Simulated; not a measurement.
# Si2NO: results and run times by method

Si2NO (SMILES [N-]=[Si]=[Si]=O) has 4 atoms, and is taken here with a charge of −1 and with spin multiplicity 1. A run at the r²SCAN-D4/def2-SVPD level (91 basis functions) finished in 3.9 s, on 1 thread of an Intel Xeon at 2.5 GHz (Skylake/Cascade Lake). Every run below took under ten seconds.

Neighbour distances: Si–Si 2.25 Å, Si–O 1.55 Å, Si–N 1.58 Å. Single points, run with an electronic-structure code. Each run used 1 thread of an Intel Xeon at 2.5 GHz (Skylake/Cascade Lake).
- r²SCAN-D4 (def2-SVPD, 91 functions; no search from other starts): 3.9 s; energy −708.54696 hartree, HOMO–LUMO gap 1.50 eV
- HF (STO-3G, 28 functions): 0.62 s; energy −698.44520 hartree

No ratio is drawn from the two times, since the runs differ in settings.

The r²SCAN-D4/def2-SVPD run was launched with `dft run input.yaml --threads 1 --pin off --max-ram 2610MiB --events-out events.jsonl --progress --plain --runs-dir runs`.

Each time is the wall time of a single run on a shared host, where other jobs can slow it. The program was a development build of December 2026, and later builds may differ in speed. Unless noted, its times include a search for a lower state from other starts. The results hold for the settings shown, and need not be converged.
